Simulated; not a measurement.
# C16H14: results and run times by method

C16H14 has 30 atoms, and is taken here with a charge of −1 and with spin multiplicity 2. A run at the PBE-QIDH/def2-TZVP level (580 basis functions) took 14 s, on one NVIDIA H100 GPU and 2 threads of an AMD EPYC 7R13 (Zen 3), building on an earlier run. Every run below took under a minute.

Neighbour distances: C–C 1.35 to 1.47 Å, C–H 1.10 to 1.11 Å. Single points, computed with an electronic-structure code. Settings: def2-TZVP (580 functions); unrestricted; no search from other starts; density fitting. Hardware for each run: one NVIDIA H100 GPU and 2 threads of an AMD EPYC 7R13 (Zen 3).

| Method | Energy (hartree) | Wall time | Notes |
| --- | --- | --- | --- |
| PBE-D4 | −617.57873 | 9.0 s | started from an earlier run |
| PBE0-D4 | −617.62513 | 12 s |  |
| PBE-QIDH | −617.46143 | 14 s | 16 frozen orbitals; started from an earlier run |

No ratio to PBE-D4 is drawn for PBE0-D4 or PBE-QIDH, because of different settings or a start from an earlier run. The highest filled level lies above zero in at least one run, where the extra charge is then held only by the finite basis. ⟨S²⟩ of the unrestricted determinant reaches 0.96, against 0.75 for a pure spin state.

The PBE-QIDH run was launched with `dft run in.yaml --threads 2 --pin off --events-out ev --progress --plain --max-ram 32768MiB --backend cuda --devices 0, --max-vram 18GiB`.

Each time is the wall time of a single run on a shared host, where other jobs can slow it. Other jobs may have used the GPU too. The times of the program are those of a development build of December 2026. The results hold for the settings shown, and need not be converged.
